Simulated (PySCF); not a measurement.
# What PBE and CAM-B3LYP cost for C4N4Y

C4N4Y has 9 atoms, and is taken here with a charge of −1 and with spin multiplicity 1. A run at the CAM-B3LYP level (143 basis functions) finished in 19 s in PySCF, on 4 threads of an AMD EPYC (Zen 3), building on an earlier run. Every run below took under a minute.

Neighbour distances: Y–C 2.38 Å, C–N 1.17 Å. Single points with forces, computed with PySCF 2.14.0. Settings: Y def2-SVP with ECP28, C def2-SVP, N def2-SVP (143 functions); density fitting; started from an earlier run. Hardware for each run: 4 threads of an AMD EPYC (Zen 3).
- PBE: 14 s; energy −409.16372 hartree, HOMO–LUMO gap 4.72 eV
- CAM-B3LYP: 19 s; energy −409.39085 hartree, HOMO–LUMO gap 9.75 eV

No ratio is drawn from the two times, because of a start from an earlier run.

The CAM-B3LYP run was launched with `OMP_NUM_THREADS=4 python run.py`.

Each time is the wall time of a single run on a shared host, where other jobs can slow it. The results hold for the settings shown, and need not be converged.
